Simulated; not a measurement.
# Timings for Be5Te2: PBE and r²SCAN

The system is a crystal of composition Be5Te2. A run at the r²SCAN level (7 atoms, 12×12×12 k mesh) finished in 38 s, on 1 thread of an Intel Xeon 6975P-C (Granite Rapids). Every run below took under five minutes.

Cell: 7 atoms, space group R-3m, edges of 8.070 Å, angles of 29.5°, 16.09 Å³ per atom. Single points with forces and stress, computed with an electronic-structure code. Settings: a 12×12×12 k mesh; no spin polarisation. Each one ran with 1 thread of an Intel Xeon 6975P-C (Granite Rapids).

| Method | Basis | Gap (eV) | Pressure (GPa) | Largest force (eV/Å) | Wall time | Notes |
| --- | --- | --- | --- | --- | --- | --- |
| PBE | PAW, 420 eV | none | 0.0 | 0.005 | 4.3 min | also bands on a path, DOS, Bader charges, populations and fields on a grid |
| r²SCAN | PAW, 500 eV | none | 0.1 | 0.150 | 38 s |  |

No ratio is drawn from the two times, since the runs differ in settings.

The r²SCAN run was launched with `dft run input.yaml --threads 1 --pin off --max-ram 2560MiB --backend cpu --events-out ev --progress --plain --runs-dir out`.

Times are wall-clock times, each measured once on a shared host, where other jobs can slow it. The program was a development build of December 2026, and later builds may differ in speed. Results belong to these settings; their convergence is not shown here.
